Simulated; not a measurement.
# Timings for CH3BO2: BLYP, CCSD(T) and more

CH3BO2 (SMILES OB1CO1) has 7 atoms, and is taken here as neutral and with spin multiplicity 1. A run at the CCSD(T)/def2-TZVPP level (166 basis functions) finished in 29 s, on 2 threads of an Arm Neoverse V1.

Neighbour distances include: C–O 1.51 Å, B–O 1.33 to 1.34 Å, B–C 1.51 Å, O–H 0.96 Å. Single points, run with an electronic-structure code. Hardware for each run: 2 threads of an Arm Neoverse V1.

| Method | Basis | Energy (hartree) | Correlation energy (hartree) | HOMO–LUMO gap (eV) | Dipole (D) | Wall time | Notes |
| --- | --- | --- | --- | --- | --- | --- | --- |
| BLYP-D4 | def2-TZVPP (166 functions) | −215.30073 | – | 6.07 | – | 1.5 s |  |
| revPBE-D4 | def2-TZVPP (166 functions) | −215.28817 | – | 6.21 | – | 1.4 s |  |
| B97M-V | def2-TZVPP (166 functions) | −215.30937 | – | 6.82 | – | 6.5 s |  |
| r²SCAN-D4 | def2-TZVPP (166 functions) | −215.22914 | – | 7.19 | 2.89 | 3.4 s | also forces |
| HSE06-D4 | def2-TZVPP (166 functions) | −215.09090 | – | 7.73 | – | 1.9 s |  |
| LC-ωPBE | def2-TZVPP (166 functions) | −215.20524 | – | 13.36 | – | 1.7 s |  |
| PBE0-D4 | def2-TZVPP (166 functions) | −215.10160 | – | 8.51 | – | 1.7 s |  |
| PBE-QIDH | def2-TZVPP (166 functions) | −215.06639 | – | – | – | 3.1 s | 4 frozen orbitals |
| MP2 | def2-QZVPP (318 functions) | −214.95330 | −0.78653 | – | – | 10 s | 4 frozen orbitals |
| RPA@PBE | def2-TZVPP (166 functions) | −215.25366 | −1.13953 | – | – | 3.0 s | 4 frozen orbitals |
| CCSD(T) | def2-TZVPP (166 functions) | −214.93152 | −0.77501 | – | – | 29 s | 4 frozen orbitals |

At the same numerical settings on the same kind of machine, PBE-QIDH/def2-TZVPP took about 2.0 times as long as BLYP-D4/def2-TZVPP, RPA@PBE/def2-TZVPP about 2.0 times and CCSD(T)/def2-TZVPP about 19 times. No ratio to BLYP-D4/def2-TZVPP is drawn for r²SCAN-D4/def2-TZVPP or MP2/def2-QZVPP, since the runs differ in settings.

The CCSD(T)/def2-TZVPP run was launched with `dft run in.yaml --threads 2 --pin off --events-out ev --progress --plain --max-ram 4352MiB`.

Times are wall-clock times, each measured once on a host shared with other jobs, which makes it rough. The program was a development build of December 2026, and later builds may differ in speed. Unless noted, its times include a search for a lower state from other starts. Results belong to these settings; their convergence is not shown here.
